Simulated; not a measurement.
# The cost of calculations on CH5FOSi2

CH5FOSi2 (SMILES FC1([SiH3])O[SiH2]1) has 10 atoms, and is taken here as neutral and with spin multiplicity 1. A run at the CCSD(T)/def2-TZVPP level (247 basis functions) needed 2.9 min, on 4 threads of an Arm Neoverse V1. Every run below took under five minutes.

Neighbour distances include: Si–O 1.68 Å, Si–C 1.83 to 1.89 Å, C–F 1.38 Å, C–O 1.43 Å. Single points, computed with an electronic-structure code. Each one ran with 4 threads of an Arm Neoverse V1.

| Method | Basis | Energy (hartree) | Correlation energy (hartree) | HOMO–LUMO gap (eV) | Dipole (D) | Wall time | Notes |
| --- | --- | --- | --- | --- | --- | --- | --- |
| PBE-D4 | def2-TZVPP (247 functions) | −794.72428 | – | 4.33 | 2.11 | 4.9 s | also forces |
| r²SCAN-D4 | def2-TZVPP (247 functions) | −795.09081 | – | 4.81 | 2.24 | 7.0 s | also forces |
| B3LYP-D4 | def2-TZVPP (247 functions) | −795.29981 | – | 5.97 | 2.44 | 8.0 s | also forces |
| PBE0-D4 | def2-TZVPP (247 functions) | −794.77875 | – | 6.40 | – | 4.0 s |  |
| ωB97X-V | def2-TZVPP (247 functions) | −795.08078 | – | 10.73 | – | 9.5 s |  |
| B2PLYP | def2-TZVPP (247 functions) | −794.86220 | – | – | – | 8.0 s | 13 frozen orbitals |
| MP2 | def2-QZVPP (461 functions) | −794.00824 | −0.96199 | – | – | 33 s | 13 frozen orbitals |
| CCSD(T) | def2-TZVPP (247 functions) | −793.98234 | −0.96419 | – | – | 2.9 min | 13 frozen orbitals |

On like hardware and at like settings, CCSD(T)/def2-TZVPP took about 44 times as long as PBE0-D4/def2-TZVPP. No ratio to PBE0-D4/def2-TZVPP is drawn for B2PLYP/def2-TZVPP or MP2/def2-QZVPP, because of different settings or possibly different loads on the hosts.

The CCSD(T)/def2-TZVPP run was launched with `dft run in.yaml --threads 4 --pin off --events-out ev --progress --plain --max-ram 10444MiB`.

Each time is the wall time of a single run on a shared host, where other jobs can slow it. The times of the program are those of a development build of December 2026. Unless noted, its times include a search for a lower state from other starts. The results hold for the settings shown, and need not be converged.
